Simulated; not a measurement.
# The cost of calculations on GeSiH3ClF2

GeSiH3ClF2 has 8 atoms, and is taken here as neutral and with spin multiplicity 1. A run at the r²SCAN-D4/def2-SVP level (111 basis functions) needed 1.4 s, on 2 threads of an Intel Xeon 6975P-C (Granite Rapids). Every run below took under ten seconds.

Neighbour distances include: Ge–Cl 2.17 Å, Ge–Si 2.58 Å, Ge–F 1.84 Å, Si–F 1.62 Å. No bond of normal length joins GeSiHClF2, H and H, which come within 0.79 Å. Single points, computed with an electronic-structure code. Hardware for each run: 2 threads of an Intel Xeon 6975P-C (Granite Rapids).

| Method | Basis | Energy (hartree) | HOMO–LUMO gap (eV) | Wall time | Notes |
| --- | --- | --- | --- | --- | --- |
| r²SCAN-D4 | def2-SVP (111 functions) | −3027.42529 | 1.87 | 1.4 s | no search from other starts |
| HF | STO-3G (49 functions) | −2989.70143 | – | 0.22 s |  |

No cost ratio is given, since the runs differ in settings.

The r²SCAN-D4/def2-SVP run was launched with `dft run input.yaml --threads 2 --pin off --max-ram 4350MiB --events-out events.jsonl --progress --plain --runs-dir runs`.

Each time is the wall time of a single run on a host shared with other jobs, which makes it rough. The program was a development build of December 2026, and later builds may differ in speed. Unless noted, its times include a search for a lower state from other starts. The results hold for the settings shown, and need not be converged.
